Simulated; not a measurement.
# CH6BrNOSi2 at 3 levels of theory: results, times and hardware

CH6BrNOSi2 (SMILES O=C[SiH2]N[SiH2]Br) has 12 atoms, and is taken here as neutral and with spin multiplicity 1. A run at the CCSD(T)/def2-SVP level (140 basis functions) needed 14 s, on 2 threads of an Intel Xeon 6975P-C (Granite Rapids). Every run below took under a minute.

Neighbour distances include: Si–Br 2.27 Å, Si–N 1.73 to 1.76 Å, Si–C 1.92 Å, C–O 1.22 Å. Single points, computed with an electronic-structure code. Each one ran with 2 threads of an Intel Xeon 6975P-C (Granite Rapids).

| Method | Basis | Energy (hartree) | Correlation energy (hartree) | Wall time | Notes |
| --- | --- | --- | --- | --- | --- |
| MP2 | def2-TZVPP (309 functions) | −3322.25038 | −1.11336 | 11 s | 22 frozen orbitals |
| CCSD(T) | def2-SVP (140 functions) | −3321.38299 | −0.97646 | 14 s | 22 frozen orbitals |

No cost ratio is given, since the runs differ in settings.

Another geometry was used too. Neighbour distances include: Si–Br 2.25 Å, Si–N 1.71 to 1.75 Å, Si–C 1.91 Å, C–O 1.21 Å. Single point, run with an electronic-structure code. Settings: def2-SVP (140 functions); no search from other starts. r²SCAN-D4 took 1.7 s on 2 threads of an Intel Xeon 6975P-C (Granite Rapids). Result: energy −3324.12437 hartree, HOMO–LUMO gap 3.23 eV.

The CCSD(T)/def2-SVP run was launched with `dft run input.yaml --threads 2 --pin off --max-ram 5220MiB --events-out events.jsonl --progress --plain --runs-dir runs`.

Times are wall-clock times, each measured once on a host shared with other jobs, which makes it rough. The times of the program are those of a development build of December 2026. Unless noted, its times include a search for a lower state from other starts. Results belong to these settings; their convergence is not shown here.
